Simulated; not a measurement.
# C2H5BrClGa: results and run times by method

C2H5BrClGa (SMILES [CH3][Ga-]1([Cl])[CH2][Br+]1) has 10 atoms, and is taken here as neutral and with spin multiplicity 1. A run at the r²SCAN-D4/def2-SVP level (135 basis functions) finished in 7.8 s, on 2 threads of an Intel Xeon at 2.5 GHz (Skylake/Cascade Lake). Every run below took under ten seconds.

Neighbour distances include: Ga–Br 2.72 Å, Ga–Cl 2.09 Å, C–Br 2.00 Å, Ga–C 2.03 to 2.05 Å. Single points, computed with an electronic-structure code. Each one ran with 2 threads of an Intel Xeon at 2.5 GHz (Skylake/Cascade Lake).

| Method | Basis | Energy (hartree) | HOMO–LUMO gap (eV) | Wall time | Notes |
| --- | --- | --- | --- | --- | --- |
| r²SCAN-D4 | def2-SVP (135 functions) | −5037.63954 | 5.23 | 7.8 s | no search from other starts |
| HF | STO-3G (60 functions) | −4977.93242 | – | 3.6 s |  |

No cost ratio is given, since the runs differ in settings.

The r²SCAN-D4/def2-SVP run was launched with `dft run input.yaml --threads 2 --pin off --max-ram 5220MiB --events-out events.jsonl --progress --plain --runs-dir runs`.

Each time is the wall time of a single run on a shared host, where other jobs can slow it. The times of the program are those of a development build of December 2026. Unless noted, its times include a search for a lower state from other starts. The results hold for the settings shown, and need not be converged.
